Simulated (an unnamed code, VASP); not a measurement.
# Timings for SnSi10N16: LDA, HSE06 and more

The system is a supercell of composition SnSi10N16 with a charge of −4 per cell. A run at the HSE06 level (27 atoms, 1×1×1 shifted k mesh) finished in 4.5 s in the unnamed code, on one NVIDIA H100 GPU and 2 threads of an AMD EPYC 7R13 (Zen 3).

Cell: 27 atoms, edges of 7.663, 7.663 and 5.852 Å, angles of 90°, 90° and 120°, 11.02 Å³ per atom. Single points with forces, computed with the unnamed code. Settings: a 1×1×1 shifted k mesh; no spin polarisation. Each one ran with one NVIDIA H100 GPU and 2 threads of an AMD EPYC 7R13 (Zen 3).

| Method | Basis | Gap (eV) | Largest force (eV/Å) | Wall time |
| --- | --- | --- | --- | --- |
| LDA | PAW (an earlier set), 420 eV | 3.45 | 0.501 | 1.5 s |
| PBEsol | PAW (an earlier set), 420 eV | 3.51 | 0.149 | 1.4 s |
| r²SCAN | PAW (an earlier set), 500 eV | 4.07 | 0.460 | 1.5 s |
| HSE06 | PAW (an earlier set), 420 eV | 5.11 | 0.500 | 4.5 s |

No ratio to LDA is drawn for r²SCAN or HSE06, because of different settings or a GPU on a shared host. The gap is 1.66 eV wider with HSE06 than with LDA.

Cell: 27 atoms, edges of 7.663, 7.663 and 5.852 Å, angles of 90°, 90° and 120°, 11.02 Å³ per atom. Its atoms' positions may differ from those above. Single points with forces and stress, run with VASP 6.6.1. Settings: a 1×1×1 shifted k mesh; no spin polarisation; symmetry off. Each one ran with 1 MPI rank on an AMD EPYC 7R13 (Zen 3).

| Method | Basis | Largest force (eV/Å) | Notes |
| --- | --- | --- | --- |
| PBEsol | PAW (N, Si, Sn_d), 520 eV | 0.156 |  |
| r²SCAN | PAW (N, Si, Sn_d), 580 eV | 0.447 |  |
| HSE06 | PAW (N, Si, Sn_d), 520 eV | 0.490 | PRECFOCK = Fast |

Each step of the HSE06 (VASP) run was launched with `mpirun -np 1 vasp_std > vasp.out`.

Each time is the wall time of a single run on a host shared with other jobs, which makes it rough. Other jobs may have used the GPU too. The times of the unnamed code are those of a development build of December 2026. Gaps lie between the cell's highest filled and lowest empty level on the k mesh. The 1×1×1 mesh is coarse, and a denser one would cost more. The results hold for the settings shown, and need not be converged.
